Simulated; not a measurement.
How long does CCSD(T) take for AlNH4S2O?

AlNH4S2O has 9 atoms, and is taken here as neutral and with spin multiplicity 1. A run at the CCSD(T)/def2-TZVPP level (244 basis functions) finished in 62 s, on 4 threads of an Intel Xeon Platinum 8488C (Sapphire Rapids). Every run below took under five minutes.

Neighbour distances include: S–S 2.10 Å, Al–S 2.22 to 2.48 Å, Al–O 1.70 Å, Al–N 1.76 Å. Single points, computed with an electronic-structure code. Each one ran with 4 threads of an Intel Xeon Platinum 8488C (Sapphire Rapids).

Method      Basis                       Energy (hartree)  Correlation energy (hartree)  HOMO–LUMO gap (eV)  Dipole (D)  Wall time  Notes
LDA         def2-TZVPP (244 functions)  −1166.65670       –                             3.36                –           1.1 s
revPBE-D4   def2-TZVPP (244 functions)  −1171.21908       –                             3.40                –           1.4 s
B97M-V      def2-TZVPP (244 functions)  −1171.14584       –                             3.99                –           4.8 s
r²SCAN-D4   def2-TZVPP (244 functions)  −1171.29866       –                             3.85                1.79        3.2 s      also forces
HSE06-D4    def2-TZVPP (244 functions)  −1170.88524       –                             4.92                –           2.7 s
PBE0-D4     def2-TZVPP (244 functions)  −1170.91243       –                             5.71                –           2.6 s
r²SCAN0-D4  def2-TZVPP (244 functions)  −1171.26537       –                             6.00                –           3.5 s
PBE-QIDH    def2-TZVPP (244 functions)  −1170.63071       –                             –                   –           5.5 s      17 frozen orbitals
MP2         def2-QZVPP (444 functions)  −1169.85807       −0.95922                      –                   –           15 s       17 frozen orbitals
RPA@PBE     def2-TZVPP (244 functions)  −1170.22700       −1.42669                      –                   –           3.3 s      17 frozen orbitals
CCSD(T)     def2-TZVPP (244 functions)  −1169.82786       −0.96546                      –                   –           62 s       17 frozen orbitals

On like hardware and at like settings, PBE-QIDH/def2-TZVPP took about 4.8 times as long as LDA/def2-TZVPP, RPA@PBE/def2-TZVPP about 2.8 times and CCSD(T)/def2-TZVPP about 54 times. No ratio to LDA/def2-TZVPP is drawn for r²SCAN-D4/def2-TZVPP or MP2/def2-QZVPP, since the runs differ in settings.

The CCSD(T)/def2-TZVPP run was launched with:
    dft run in.yaml --threads 4 --pin off --events-out ev --progress --plain --max-ram 10444MiB

Each time is the wall time of a single run on a host shared with other jobs, which makes it rough. The times of the program are those of a development build of December 2026. Unless noted, its times include a search for a lower state from other starts. Results belong to these settings; their convergence is not shown here.
